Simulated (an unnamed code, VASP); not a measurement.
# Hf6: results and run times by method

The system is a slab of composition Hf6. A run at the r²SCAN level (6 atoms, 12×12×1 k mesh) finished in 19 s in the unnamed code, on 4 threads of an Intel Xeon 6975P-C (Granite Rapids).

Starting cell: 6 atoms, edges of 3.119, 3.119 and 28.361 Å, angles of 90°, 90° and 60°. Relaxation of the atoms, computed with VASP 6.6.1. Settings: plane waves to 450 eV with PAW (Hf_pv); a 12×12×1 k mesh; no spin polarisation; LDA. Result: no gap.

Another structure of this composition: 6 atoms, edges of 3.199, 3.199 and 28.608 Å, angles of 90°, 90° and 60°. Single point with forces, computed with the unnamed code. Settings: plane waves to 500 eV with PAW (an earlier set); a 12×12×1 k mesh; no spin polarisation. r²SCAN took 19 s on 4 threads of an Intel Xeon 6975P-C (Granite Rapids). Result: no gap, largest force 0.749 eV/Å.

The forces show that the atoms are well away from equilibrium.

The r²SCAN run was launched with `dft run input.yaml --threads 4 --pin off --max-ram 14336MiB --backend cpu --events-out ev --progress --plain --runs-dir out`.

Times are wall-clock times, each measured once on a host shared with other jobs, which makes it rough. The times of the unnamed code are those of a development build of December 2026. The results hold for the settings shown, and need not be converged.
